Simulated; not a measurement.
# Timings for CH4BFN2: BLYP, CCSD(T) and more

CH4BFN2 has 9 atoms, and is taken here as neutral and with spin multiplicity 1. A run at the CCSD(T)/def2-TZVPP level (211 basis functions) needed 2.3 min, on 2 threads of an Arm Neoverse V1. Every run below took under five minutes.

Neighbour distances include: B–F 1.32 Å, C–N 1.46 Å, B–N 1.43 Å, B–C 2.00 Å. Single points, run with an electronic-structure code. Hardware for each run: 2 threads of an Arm Neoverse V1.

| Method | Basis | Energy (hartree) | Correlation energy (hartree) | HOMO–LUMO gap (eV) | Dipole (D) | Wall time | Notes |
| --- | --- | --- | --- | --- | --- | --- | --- |
| BLYP-D4 | def2-TZVPP (211 functions) | −274.85804 | – | 6.02 | – | 2.8 s |  |
| revPBE-D4 | def2-TZVPP (211 functions) | −274.84924 | – | 6.17 | – | 2.5 s |  |
| B97M-V | def2-TZVPP (211 functions) | −274.87613 | – | 6.84 | – | 13 s |  |
| r²SCAN-D4 | def2-TZVPP (211 functions) | −274.77784 | – | 7.29 | 2.14 | 6.0 s | also forces |
| CAM-B3LYP-D4 | def2-TZVPP (211 functions) | −274.81813 | – | 10.54 | – | 4.1 s |  |
| HSE06-D4 | def2-TZVPP (211 functions) | −274.60875 | – | 7.66 | – | 3.8 s |  |
| PBE0-D4 | def2-TZVPP (211 functions) | −274.62243 | – | 8.43 | – | 3.5 s |  |
| B2PLYP | def2-TZVPP (211 functions) | −274.72201 | – | – | – | 6.5 s | 5 frozen orbitals |
| MP2 | def2-QZVPP (405 functions) | −274.43194 | −0.98968 | – | – | 27 s | 5 frozen orbitals |
| RPA@PBE | def2-TZVPP (211 functions) | −274.81065 | −1.43370 | – | – | 7.0 s | 5 frozen orbitals |
| CCSD(T) | def2-TZVPP (211 functions) | −274.40466 | −0.97518 | – | – | 2.3 min | 5 frozen orbitals |

On like hardware and at like settings, B2PLYP/def2-TZVPP took about 2.4 times as long as BLYP-D4/def2-TZVPP, RPA@PBE/def2-TZVPP about 2.5 times and CCSD(T)/def2-TZVPP about 49 times. No ratio to BLYP-D4/def2-TZVPP is drawn for r²SCAN-D4/def2-TZVPP or MP2/def2-QZVPP, since the runs differ in settings.

The CCSD(T)/def2-TZVPP run was launched with `dft run in.yaml --threads 2 --pin off --events-out ev --progress --plain --max-ram 4352MiB`.

Times are wall-clock times, each measured once on a shared host, where other jobs can slow it. The program was a development build of December 2026, and later builds may differ in speed. Unless noted, its times include a search for a lower state from other starts. Results belong to these settings; their convergence is not shown here.
